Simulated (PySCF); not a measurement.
# Timings for C6H7GaN2: PBE0 and B3LYP

C6H7GaN2 (SMILES N#Cc1cc[n+]([GaH3-])cc1) has 16 atoms, and is taken here as neutral and with spin multiplicity 1. An NMR calculation at the B3LYP/pcSseg-1 level (212 basis functions) took 36 s in PySCF, on 1 thread of an Arm Neoverse V1. Every run below took under a minute.

Neighbour distances include: Ga–N 2.14 Å, C–N 1.16 to 1.34 Å, C–C 1.39 to 1.43 Å, Ga–H 1.58 Å. NMR calculations, run with PySCF 2.14.0 (with in-house routines). Settings: pcSseg-1 (212 functions); density fitting. Hardware for each run: 1 thread of an Arm Neoverse V1.
- B3LYP: 36 s; mean C shielding 41.0 ppm, mean H shielding 24.65 ppm, HOMO–LUMO gap 4.05 eV
- PBE0 (continuum solvent, tetrahydrofuran): 36 s; mean C shielding 45.1 ppm, mean H shielding 24.46 ppm, HOMO–LUMO gap 5.18 eV

No cost ratio is given, since the runs differ in settings.

Each time is the wall time of a single run on a host shared with other jobs, which makes it rough. The results hold for the settings shown, and need not be converged.
